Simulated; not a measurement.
# Li7Al3 at 8 levels of theory: results, times and hardware

Li7Al3 has 10 atoms, and is taken here with a charge of +1 and with spin multiplicity 2. A run at the CCSD(T)/def2-SVP level (117 basis functions) needed 41 s, on 4 threads of an Arm Neoverse V1, building on an earlier run. Every run below took under five minutes.

Neighbour distances: Al–Al 2.66 to 2.70 Å, Li–Al 2.58 to 2.98 Å. Single points, run with an electronic-structure code. Settings: unrestricted; no search from other starts; started from an earlier run. Each run used 4 threads of an Arm Neoverse V1.

| Method | Basis | Energy (hartree) | Correlation energy (hartree) | Wall time | Notes |
| --- | --- | --- | --- | --- | --- |
| LDA | def2-TZVP (209 functions) | −775.79891 | – | 3.7 s |  |
| PBE-D4 | def2-TZVP (209 functions) | −779.32482 | – | 9.0 s | also forces |
| r²SCAN-D4 | def2-TZVP (209 functions) | −779.76079 | – | 48 s |  |
| HF | def2-TZVP (209 functions) | −777.78659 | – | 16 s |  |
| PBE0-D4 | def2-TZVP (209 functions) | −779.41127 | – | 26 s |  |
| r²SCAN0-D4 | def2-TZVP (209 functions) | −779.73815 | – | 60 s |  |
| MP2 | def2-TZVP (209 functions) | −778.32470 | −0.53811 | 9.0 s | 15 frozen orbitals |
| CCSD(T) | def2-SVP (117 functions) | −777.83981 | −0.34576 | 41 s | 15 frozen orbitals |

No ratio to PBE-D4/def2-TZVP is drawn for the higher levels, since the runs differ in settings. ⟨S²⟩ of the unrestricted determinant reaches 1.64, against 0.75 for a pure spin state. The T1 diagnostic reaches 0.072, so coupled cluster is less dependable here than usual.

The CCSD(T)/def2-SVP run was launched with `dft run in.yaml --threads 4 --pin off --events-out ev --progress --plain --max-ram 4787MiB`.

Times are wall-clock times, each measured once on a host shared with other jobs, which makes it rough. The program was a development build of December 2026, and later builds may differ in speed. Results belong to these settings; their convergence is not shown here.
